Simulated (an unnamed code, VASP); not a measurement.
# Mg11CdO12: results and run times by method

The system is a supercell of composition Mg11CdO12. A run at the HSE06 level (24 atoms, 1×1×1 shifted k mesh) needed 2.9 min in VASP, with 1 MPI rank on an Intel Xeon Platinum 8488C (Sapphire Rapids).

Cell: 24 atoms, edges of 5.960, 5.960 and 8.940 Å, angles of 60°, 9.36 Å³ per atom. Single points with forces and stress, computed with VASP 6.6.1. Settings: a 1×1×1 shifted k mesh; no spin polarisation; symmetry off. Each one ran with 1 MPI rank on an Intel Xeon Platinum 8488C (Sapphire Rapids).
- PBEsol (plane waves to 520 eV with PAW (Cd, Mg, O)): 38 s; pressure 6.6 GPa, largest force 0.095 eV/Å
- r²SCAN (plane waves to 580 eV with PAW (Cd, Mg, O); also fields on a grid): 2.5 min; pressure 5.3 GPa, largest force 0.126 eV/Å
- HSE06 (plane waves to 520 eV with PAW (Cd, Mg, O); PRECFOCK = Fast): 2.9 min; pressure 5.5 GPa, largest force 0.063 eV/Å

At the same numerical settings on the same kind of machine, HSE06 took about 4.6 times as long as PBEsol. No ratio to PBEsol is drawn for r²SCAN, since the runs differ in settings. The times of r²SCAN and HSE06 include a first step with PBE, which took 39 s and 36 s.

The cell is the same as above. Single points with forces, populations and analysis of states, computed with the unnamed code. Settings: a 1×1×1 shifted k mesh; no spin polarisation; symmetry off.
- r²SCAN (plane waves to 500 eV with PAW): gap 5.45 eV, largest force 0.045 eV/Å
- HSE06 (plane waves to 420 eV with PAW): gap 6.58 eV, largest force 0.060 eV/Å

Each step of the HSE06 (VASP) run was launched with `mpirun -np 1 vasp_std > vasp.out`.

Each time is the wall time of a single run on a host shared with other jobs, which makes it rough. The unnamed code was a development build of December 2026. Gaps lie between the cell's highest filled and lowest empty level on the k mesh. The 1×1×1 mesh is coarse, and a denser one would cost more. Results belong to these settings; their convergence is not shown here.
